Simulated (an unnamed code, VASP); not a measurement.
# Timings for Be2PbO3: r²SCAN

The system is a crystal of composition Be2PbO3. A relaxation of cell and atoms at the r²SCAN+rVV10 level (6 atoms, 12×12×4 k mesh) took 26 min in VASP, with 1 MPI rank on an AMD EPYC (Zen 5).

Starting cell: 6 atoms, space group P-3m1, edges of 2.882, 2.882 and 7.726 Å, angles of 90°, 90° and 120°, 9.26 Å³ per atom. Relaxation of cell and atoms, computed with VASP 6.6.1. Settings: plane waves to 660 eV with PAW (Be, O, Pb_d); a 12×12×4 k mesh; no spin polarisation. r²SCAN+rVV10 took 26 min with 1 MPI rank on an AMD EPYC (Zen 5). Result: relaxed volume 9.27 Å³/atom, no gap.

The time of r²SCAN+rVV10 includes a first relaxation with PBE, which took 4.6 min.

Starting cell: 12 atoms, space group P1, edges of 5.782, 2.846 and 7.672 Å, angles of 89.2°, 90° and 120.3°, 9.08 Å³ per atom. Relaxation of cell and atoms, computed with the unnamed code. Settings: plane waves to 420 eV with PAW; an 8×8×2 k mesh; no spin polarisation; PBEsol. Result: relaxed volume 11.31 Å³/atom, gap 2.24 eV.

Each step of the r²SCAN+rVV10 run was launched with `mpirun -np 1 vasp_std > vasp.out`.

Times are wall-clock times, each measured once on a host shared with other jobs, which makes it rough. The unnamed code was a development build of December 2026. Gaps are read on the k mesh, which can miss the band edges. Results belong to these settings; their convergence is not shown here.
